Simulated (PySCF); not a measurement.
# C6H9Br at 3 levels of theory: results, times and hardware

C6H9Br (SMILES CCC=C=CCBr) has 16 atoms, and is taken here as neutral and with spin multiplicity 1. An NMR calculation at the PBE0/pcSseg-1 level (188 basis functions) needed 40 s in PySCF, on 1 thread of an Intel Xeon Platinum 8488C (Sapphire Rapids). Every run below took under a minute.

Neighbour distances: C–Br 1.98 Å, C–C 1.29 to 1.53 Å, C–H 1.08 to 1.09 Å. NMR calculations, run with PySCF 2.14.0 (with in-house routines). Settings: density fitting. Each run used 1 thread of an Intel Xeon Platinum 8488C (Sapphire Rapids).

| Method | Basis | Mean C shielding (ppm) | Mean H shielding (ppm) | HOMO–LUMO gap (eV) | Wall time | Notes |
| --- | --- | --- | --- | --- | --- | --- |
| BP86 | 6-311G** (206 functions) | 102.5 | 29.01 | 4.55 | 50 s | also field gradients and a triplet excitation |
| revPBE | pcSseg-1 (188 functions) | 99.0 | 28.65 | 4.63 | 30 s | continuum solvent, benzene |
| PBE0 | pcSseg-1 (188 functions) | 102.0 | 28.68 | 6.72 | 40 s | also field gradients and fields on a grid |

No ratio to BP86/6-311G** is drawn for PBE0/pcSseg-1, since the runs differ in settings.

Each time is the wall time of a single run on a host shared with other jobs, which makes it rough. Results belong to these settings; their convergence is not shown here.
